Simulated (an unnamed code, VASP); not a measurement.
# What r²SCAN cost for NaBH4

The system is a periodic cell of composition NaBH4. A relaxation of cell and atoms at the r²SCAN+rVV10 level (6 atoms, 8×8×8 k mesh) took 12 min in VASP, with 1 MPI rank on an AMD EPYC (Zen 5).

Starting cell: 6 atoms, edges of 4.130 Å, angles of 119.2°, 119.2° and 91.4°, 8.40 Å³ per atom. Relaxation of cell and atoms, computed with VASP 6.6.1. Settings: plane waves to 550 eV with PAW (B, H, Na_pv); an 8×8×8 k mesh; no spin polarisation. r²SCAN+rVV10 took 12 min with 1 MPI rank on an AMD EPYC (Zen 5). Result: relaxed volume 8.30 Å³/atom, no gap.

The time of r²SCAN+rVV10 includes a first relaxation with PBE, which took 2.4 min.

Starting cell: 6 atoms, space group I4, edges of 4.305 Å, angles of 98.9°, 98.9° and 133.7°, 8.84 Å³ per atom. Relaxation of cell and atoms, computed with the unnamed code. Settings: plane waves to 420 eV with PAW; an 8×8×8 k mesh; no spin polarisation; PBEsol. Result: relaxed volume 8.40 Å³/atom, no gap.

Each step of the r²SCAN+rVV10 run was launched with `mpirun -np 1 vasp_std > vasp.out`.

Times are wall-clock times, each measured once on a host shared with other jobs, which makes it rough. The results hold for the settings shown, and need not be converged.
